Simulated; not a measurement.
# What PBE and CCSD(T) cost for NaAlNH2

NaAlNH2 has 5 atoms, and is taken here as neutral and with spin multiplicity 2. A run at the CCSD(T)/def2-TZVPP level (133 basis functions) finished in 26 s, on 2 threads of an Arm Neoverse V2. Every run below took under a minute.

Neighbour distances: Al–N 1.76 Å, Na–N 2.11 Å, Al–H 1.60 Å. The geometry need not be a minimum. Single points, run with an electronic-structure code. Settings: def2-TZVPP (133 functions); unrestricted. Each run used 2 threads of an Arm Neoverse V2.

| Method | Energy (hartree) | Correlation energy (hartree) | Wall time | Notes |
| --- | --- | --- | --- | --- |
| PBE-D4 | −460.32649 | – | 4.1 s |  |
| r²SCAN-D4 | −460.56217 | – | 8.0 s |  |
| B3LYP-D4 | −460.69503 | – | 4.9 s |  |
| PBE0-D4 | −460.36431 | – | 4.7 s |  |
| ωB97M-V | −460.59310 | – | 27 s |  |
| CCSD(T) | −459.85186 | −0.47239 | 26 s | 7 frozen orbitals |

No ratio to PBE-D4 is drawn for the higher levels, because of different settings or searches for a lower state.

The CCSD(T) run was launched with `dft run in.yaml --threads 2 --pin off --events-out ev --progress --plain --max-ram 4352MiB`.

Times are wall-clock times, each measured once on a shared host, where other jobs can slow it. The program was a development build of December 2026, and later builds may differ in speed. Unless noted, its times include a search for a lower state from other starts. Results belong to these settings; their convergence is not shown here.
